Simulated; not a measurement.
Timings for C2H6MgSe: PBE, PBE0 and more

C2H6MgSe has 10 atoms, and is taken here as neutral and with spin multiplicity 3, which need not be its ground state. A run at the PBE0-D4/def2-TZVP level (178 basis functions) took 12 s, on 4 threads of an Arm Neoverse V2. Every run below took under a minute.

Neighbour distances: Mg–Se 2.44 Å, C–Se 1.97 Å, Mg–C 2.09 Å, C–H 1.10 Å. Single points, run with an electronic-structure code. Settings: def2-TZVP (178 functions); unrestricted; no search from other starts. Hardware for each run: 4 threads of an Arm Neoverse V2.

Method     Energy (hartree)  Wall time  Notes
PBE-D4     −2680.78527       6.0 s      started from an earlier run
r²SCAN-D4  −2681.28420       16 s       started from an earlier run
PBE0-D4    −2680.88469       12 s

No ratio to PBE-D4 is drawn for r²SCAN-D4 or PBE0-D4, because of different settings or a start from an earlier run.

The PBE0-D4 run was launched with:
    dft run in.yaml --threads 4 --pin off --events-out ev --progress --plain --max-ram 3916MiB

Each time is the wall time of a single run on a shared host, where other jobs can slow it. The times of the program are those of a development build of December 2026. The results hold for the settings shown, and need not be converged.
